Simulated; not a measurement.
Pd5Au: results and run times by method

Pd5Au has 6 atoms, and is taken here with a charge of −1 and with spin multiplicity 1. A run at the MP2/def2-TZVPD level (243 basis functions) needed 9.5 s, on 4 threads of an Arm Neoverse V2, building on an earlier run. Every run below took under a minute.

Neighbour distances: Pd–Au 2.68 to 2.92 Å, Pd–Pd 2.65 to 2.76 Å. Single points, computed with an electronic-structure code. Settings: def2-TZVPD (243 functions); no search from other starts; core potential; started from an earlier run. Hardware for each run: 4 threads of an Arm Neoverse V2.

Method      Energy (hartree)  Correlation energy (hartree)  HOMO–LUMO gap (eV)  Wall time  Notes
PBE-D4      −775.66985        –                             –                   8.5 s      also forces
r²SCAN-D4   −775.76430        –                             0.10                16 s
BHLYP-D4    −774.70821        –                             3.17                12 s
PBE0-D4     −775.39607        –                             1.54                14 s
r²SCANh-D4  −775.61731        –                             0.72                19 s
PBE-QIDH    −774.54354        –                             –                   19 s       no frozen orbitals
MP2         −773.02791        −3.02820                      –                   9.5 s      no frozen orbitals

No ratio to PBE-D4 is drawn for the higher levels, since the runs differ in settings. The highest filled level lies above zero in at least one run, where the extra charge is then held only by the finite basis.

The MP2 run was launched with:
    dft run in.yaml --threads 4 --pin off --events-out ev --progress --plain --max-ram 4787MiB

Times are wall-clock times, each measured once on a shared host, where other jobs can slow it. The times of the program are those of a development build of December 2026. Results belong to these settings; their convergence is not shown here.
